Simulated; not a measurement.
# How long does r²SCAN take for WO3?

The system is a crystal of composition WO3. A run at the r²SCAN level (16 atoms, 3×3×5 k mesh) took 42 s, on 1 thread of an Arm Neoverse V2.

Cell: 16 atoms, space group P-42_1m, edges of 7.589, 7.589 and 3.886 Å, angles of 90°, 13.99 Å³ per atom. Single points with forces, stress, populations and field gradients, computed with an electronic-structure code. Settings: a 3×3×5 k mesh; no spin polarisation. Hardware for each run: 1 thread of an Arm Neoverse V2.

| Method | Basis | Gap (eV) | Pressure (GPa) | Largest force (eV/Å) | Wall time | Notes |
| --- | --- | --- | --- | --- | --- | --- |
| PBE | PAW, 420 eV | 1.23 | 3.5 | 0.094 | 21 s |  |
| r²SCAN | PAW, 500 eV | 1.52 | −2.1 | 0.472 | 42 s | also fields on a grid |

No ratio is drawn from the two times, since the runs differ in settings.

The r²SCAN run was launched with `dft run input.yaml --threads 1 --pin off --max-ram 2560MiB --backend cpu --events-out ev --progress --plain --runs-dir out`.

Each time is the wall time of a single run on a host shared with other jobs, which makes it rough. The program was a development build of December 2026, and later builds may differ in speed. Gaps are read on the k mesh, which can miss the band edges. The results hold for the settings shown, and need not be converged.
